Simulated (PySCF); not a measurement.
# The cost of calculations on C5H3F3N

C5H3F3N (SMILES FC(F)(F)c1cc[n-]c1) has 12 atoms, and is taken here with a charge of −1 and with spin multiplicity 1. An NMR calculation at the PBE0/pcSseg-1 level (168 basis functions) needed 26 s in PySCF, on 1 thread of an Arm Neoverse V2. Every run below took under a minute.

Neighbour distances: C–F 1.36 to 1.38 Å, C–N 1.33 to 1.35 Å, C–C 1.38 to 1.45 Å, C–H 1.08 Å. NMR calculations with field gradients, computed with PySCF 2.14.0 (with in-house routines). Settings: density fitting. Each one ran with 1 thread of an Arm Neoverse V2.
- KT2 (MINI, 48 functions): 6.4 s; mean C shielding 130.3 ppm, mean H shielding 24.94 ppm, HOMO–LUMO gap 5.44 eV
- PBE0 (pcSseg-1, 168 functions; also fields on a grid): 26 s; mean C shielding 63.7 ppm, mean H shielding 25.14 ppm, HOMO–LUMO gap 7.02 eV

No cost ratio is given, since the runs differ in settings.

Each time is the wall time of a single run on a host shared with other jobs, which makes it rough. Results belong to these settings; their convergence is not shown here.
